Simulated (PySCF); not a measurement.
How long does CAM-B3LYP take for C5H7N?

C5H7N (SMILES C#CCC=NC) has 13 atoms, and is taken here as neutral and with spin multiplicity 1. A TDDFT calculation at the CAM-B3LYP/def2-SVPD level (176 basis functions) finished in 40 s in PySCF, on 1 thread of an AMD EPYC. Every run below took under a minute.

Neighbour distances: C–N 1.26 to 1.44 Å, C–C 1.21 to 1.52 Å, C–H 1.07 to 1.11 Å. TDDFT calculation with polarisability, computed with PySCF 2.14.0 (with in-house routines). Settings: def2-SVPD (176 functions); density fitting; continuum solvent, methanol. CAM-B3LYP (6 singlets) took 40 s on 1 thread of an AMD EPYC. Result: lowest singlet excitation 5.03 eV, HOMO–LUMO gap 9.47 eV.

Another geometry was used too. Neighbour distances: C–N 1.25 to 1.44 Å, C–C 1.20 to 1.51 Å, C–H 1.05 to 1.10 Å. NMR calculation with field gradients and a triplet excitation, computed with PySCF 2.14.0 (with in-house routines). Settings: IGLO-II (174 functions); density fitting. KT2 took 20 s on 1 thread of an Arm Neoverse V2. Result: mean C shielding 119.7 ppm, mean H shielding 28.47 ppm, HOMO–LUMO gap 4.45 eV.

Each time is the wall time of a single run on a shared host, where other jobs can slow it. Results belong to these settings; their convergence is not shown here.
